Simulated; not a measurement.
# Si at 2 levels of theory: results, times and hardware

The system is a periodic cell of composition Si. A run at the HSE06 level (216 atoms, 1×1×1 k mesh) needed 11 min, on 16 threads of an Arm Neoverse V2.

Cell: 216 atoms, space group Fd-3m, edges of 16.293 Å, angles of 90°, 20.02 Å³ per atom. Single points with forces and field gradients, computed with an electronic-structure code. Settings: plane waves to 420 eV with PAW; a 1×1×1 k mesh; no spin polarisation. Each one ran with 16 threads of an Arm Neoverse V2.
- PBE: 22 s; gap 0.70 eV
- HSE06: 11 min; gap 1.28 eV

At the same numerical settings on the same kind of machine, HSE06 took about 29 times as long as PBE. From PBE to HSE06 the gap goes from 0.70 to 1.28 eV.

The HSE06 run was launched with `dft run input.yaml --threads 16 --pin off --max-ram 57344MiB --backend cpu --events-out ev --progress --plain --runs-dir out`.

Each time is the wall time of a single run on a shared host, where other jobs can slow it. The program was a development build of December 2026, and later builds may differ in speed. Gaps are read on the k mesh, which can miss the band edges. Results belong to these settings; their convergence is not shown here.
